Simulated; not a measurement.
# What PBE and CCSD(T) cost for C2H6N2Si

C2H6N2Si (SMILES C=NC=N[SiH3]) has 11 atoms, and is taken here as neutral and with spin multiplicity 1. A run at the CCSD(T)/def2-TZVPP level (250 basis functions) finished in 2.2 min, on 4 threads of an Arm Neoverse V1.

Neighbour distances: Si–N 1.73 Å, C–N 1.26 to 1.39 Å, Si–H 1.48 to 1.49 Å, C–H 1.09 to 1.10 Å. Single points, computed with an electronic-structure code. Each one ran with 4 threads of an Arm Neoverse V1.

| Method | Basis | Energy (hartree) | Correlation energy (hartree) | HOMO–LUMO gap (eV) | Dipole (D) | Wall time | Notes |
| --- | --- | --- | --- | --- | --- | --- | --- |
| PBE-D4 | def2-TZVPP (250 functions) | −478.48870 | – | 3.41 | 1.61 | 2.8 s | also forces |
| r²SCAN-D4 | def2-TZVPP (250 functions) | −478.73202 | – | 3.87 | 1.68 | 4.2 s | also forces |
| B3LYP-D4 | def2-TZVPP (250 functions) | −478.90975 | – | 5.43 | 1.67 | 4.1 s | also forces |
| PBE0-D4 | def2-TZVPP (250 functions) | −478.52420 | – | 5.88 | – | 2.6 s |  |
| ωB97X-V | def2-TZVPP (250 functions) | −478.76149 | – | 10.62 | – | 7.0 s |  |
| B2PLYP | def2-TZVPP (250 functions) | −478.59263 | – | – | – | 5.0 s | 9 frozen orbitals |
| MP2 | def2-QZVPP (478 functions) | −478.03160 | −0.89390 | – | – | 20 s | 9 frozen orbitals |
| CCSD(T) | def2-TZVPP (250 functions) | −478.03572 | −0.91580 | – | – | 2.2 min | 9 frozen orbitals |

On like hardware and at like settings, r²SCAN-D4/def2-TZVPP took about 1.5 times as long as PBE-D4/def2-TZVPP, and B3LYP-D4/def2-TZVPP about 1.4 times. No ratio to PBE-D4/def2-TZVPP is drawn for the other higher levels, since the runs differ in settings.

The CCSD(T)/def2-TZVPP run was launched with `dft run in.yaml --threads 4 --pin off --events-out ev --progress --plain --max-ram 10444MiB`.

Each time is the wall time of a single run on a shared host, where other jobs can slow it. The program was a development build of December 2026, and later builds may differ in speed. Unless noted, its times include a search for a lower state from other starts. Results belong to these settings; their convergence is not shown here.
